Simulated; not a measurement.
# How long does r²SCAN take for B3C4?

The system is a crystal of composition B3C4. A run at the r²SCAN level (14 atoms, 6×6×6 k mesh) finished in 32 s, on 1 thread of an Intel Xeon at 2.7 GHz. Every run below took under five minutes.

Cell: 14 atoms, space group P6/m, edges of 7.029, 7.029 and 4.850 Å, angles of 90°, 90° and 120°, 14.82 Å³ per atom. Single points with forces and stress, run with an electronic-structure code. Settings: a 6×6×6 k mesh; no spin polarisation. Each one ran with 1 thread of an Intel Xeon at 2.7 GHz.
- PBE (plane waves to 420 eV with PAW; also bands on a path, DOS, populations and fields on a grid): 88 s; no gap, pressure 0.0 GPa, largest force 0.000 eV/Å
- r²SCAN (plane waves to 500 eV with PAW): 32 s; no gap, pressure −1.4 GPa, largest force 0.139 eV/Å

No cost ratio is given, since the runs differ in settings.

The r²SCAN run was launched with `dft run input.yaml --threads 1 --pin off --max-ram 2560MiB --backend cpu --events-out ev --progress --plain --runs-dir out`.

Each time is the wall time of a single run on a host shared with other jobs, which makes it rough. The times of the program are those of a development build of December 2026. The results hold for the settings shown, and need not be converged.
